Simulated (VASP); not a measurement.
# What PBE and r²SCAN cost for BC7

The system is a crystal of composition BC7. A run at the r²SCAN-D4 level (8 atoms, 10×10×3 shifted k mesh) took 42 min in VASP, with 1 MPI rank on an AMD EPYC 7R43 (Zen 3).

Cell: 8 atoms, space group P3m1, edges of 2.536, 2.536 and 8.522 Å, angles of 90°, 90° and 120°, 5.93 Å³ per atom. Single points with forces and stress, computed with VASP 6.6.1. Settings: plane waves to 520 eV with PAW (B, C); no spin polarisation.

| Method | k mesh | Gap (eV) | Pressure (GPa) | Largest force (eV/Å) | Wall time | Hardware | Notes |
| --- | --- | --- | --- | --- | --- | --- | --- |
| PBE | 12×12×3 | none | 0.0 | 0.073 | 55 s | 1 MPI rank, Intel Xeon Platinum 8259CL (Cascade Lake) | also fields on a grid |
| r²SCAN-D4 | 10×10×3 shifted | none | −4.9 | 0.155 | 42 min | 1 MPI rank, AMD EPYC 7R43 (Zen 3) | symmetry off |

No cost ratio is given, since the runs differ in hardware and settings. The time of r²SCAN-D4 includes a first step with PBE, which took 9.1 min. A busy host probably lengthened the run of r²SCAN-D4.

Each step of the r²SCAN-D4 run was launched with `mpirun -np 1 vasp_std > vasp.out`.

Each time is the wall time of a single run on a host shared with other jobs, which makes it rough. The results hold for the settings shown, and need not be converged.
